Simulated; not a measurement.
# SiNHBr: results and run times by method

SiNHBr (SMILES N=[Si]Br) has 4 atoms, and is taken here as neutral and with spin multiplicity 2. A run at the CCSD(T)/def2-SVP level (69 basis functions) took 13 s, on 1 thread of an Arm Neoverse V1. Every run below took under a minute.

Neighbour distances: Si–Br 2.27 Å, Si–N 1.62 Å, N–H 1.02 Å. Single points, run with an electronic-structure code. Settings: unrestricted. Each one ran with 1 thread of an Arm Neoverse V1.
- PBE0 (def2-TZVPD, 146 functions; also forces): 12 s; energy −2918.53817 hartree, dipole 1.63 D
- MP2 (def2-TZVPP, 135 functions; 15 frozen orbitals): 20 s; energy −2916.95699 hartree, correlation energy −0.55414 hartree
- CCSD(T) (def2-SVP, 69 functions; 15 frozen orbitals): 13 s; energy −2916.41178 hartree, correlation energy −0.50036 hartree

No ratio to PBE0/def2-TZVPD is drawn for MP2/def2-TZVPP or CCSD(T)/def2-SVP, since the runs differ in settings.

Another geometry was used too. Neighbour distances: Si–Br 2.25 Å, Si–N 1.62 Å, N–H 1.01 Å. Single point, computed with an electronic-structure code. Settings: def2-SVP (69 functions); unrestricted; no search from other starts. r²SCAN-D4 took 3.3 s on 1 thread of an Arm Neoverse V1. Result: energy −2918.47694 hartree.

The CCSD(T)/def2-SVP run was launched with `dft run input.yaml --threads 1 --pin off --max-ram 2610MiB --events-out events.jsonl --progress --plain --runs-dir runs`.

Times are wall-clock times, each measured once on a shared host, where other jobs can slow it. The program was a development build of December 2026, and later builds may differ in speed. Unless noted, its times include a search for a lower state from other starts. The results hold for the settings shown, and need not be converged.
